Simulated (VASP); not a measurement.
# The cost of calculations on ZrC

The system is a crystal of composition ZrC. A run at the r²SCAN level (2 atoms, 12×12×12 k mesh) finished in 2.6 min in VASP, with 1 MPI rank on an Intel Xeon Platinum 8259CL (Cascade Lake). Every run below took under five minutes.

Cell: 2 atoms, space group Pm-3m, edges of 2.919 Å, angles of 90°, 12.44 Å³ per atom. Single points, run with VASP 6.6.1. Settings: no spin polarisation.

| Method | Basis | k mesh | Gap (eV) | Pressure (GPa) | Wall time | Hardware |
| --- | --- | --- | --- | --- | --- | --- |
| PBE | PAW (C, Zr_sv), 600 eV | 8×8×8 | none | 0.2 | 9.4 s | 1 MPI rank, Intel Xeon Platinum 8375C (Ice Lake) |
| r²SCAN | PAW (C, Zr_sv), 660 eV | 12×12×12 | none | −0.6 | 2.6 min | 1 MPI rank, Intel Xeon Platinum 8259CL (Cascade Lake) |

No ratio is drawn from the two times, since the runs differ in hardware and settings. The time of r²SCAN includes a first step with PBE, which took 41 s. A busy host probably lengthened the run of PBE.

Each step of the r²SCAN run was launched with `mpirun -np 1 vasp_std > vasp.out`.

Times are wall-clock times, each measured once on a shared host, where other jobs can slow it. Results belong to these settings; their convergence is not shown here.
